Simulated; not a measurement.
# Ti4Ge3: results and run times by method

The system is a crystal of composition Ti4Ge3. A run at the r²SCAN level (7 atoms, 12×12×12 k mesh) finished in 1.8 min, on 1 thread of an Intel Xeon at 2.7 GHz. Every run below took under five minutes.

Cell: 7 atoms, space group I4/mmm, edges of 10.019 Å, angles of 160.4°, 160.4° and 27.9°, 16.19 Å³ per atom. Single points with forces and stress, computed with an electronic-structure code. Settings: a 12×12×12 k mesh; no spin polarisation. Hardware for each run: 1 thread of an Intel Xeon at 2.7 GHz.
- PBE (plane waves to 420 eV with PAW; also bands on a path, DOS, Bader charges, populations and fields on a grid): 4.1 min; no gap, pressure 0.0 GPa, largest force 0.005 eV/Å
- r²SCAN (plane waves to 500 eV with PAW): 1.8 min; no gap, pressure −1.9 GPa, largest force 0.107 eV/Å

No cost ratio is given, since the runs differ in settings.

The r²SCAN run was launched with `dft run input.yaml --threads 1 --pin off --max-ram 2560MiB --backend cpu --events-out ev --progress --plain --runs-dir out`.

Each time is the wall time of a single run on a shared host, where other jobs can slow it. The program was a development build of December 2026, and later builds may differ in speed. Results belong to these settings; their convergence is not shown here.
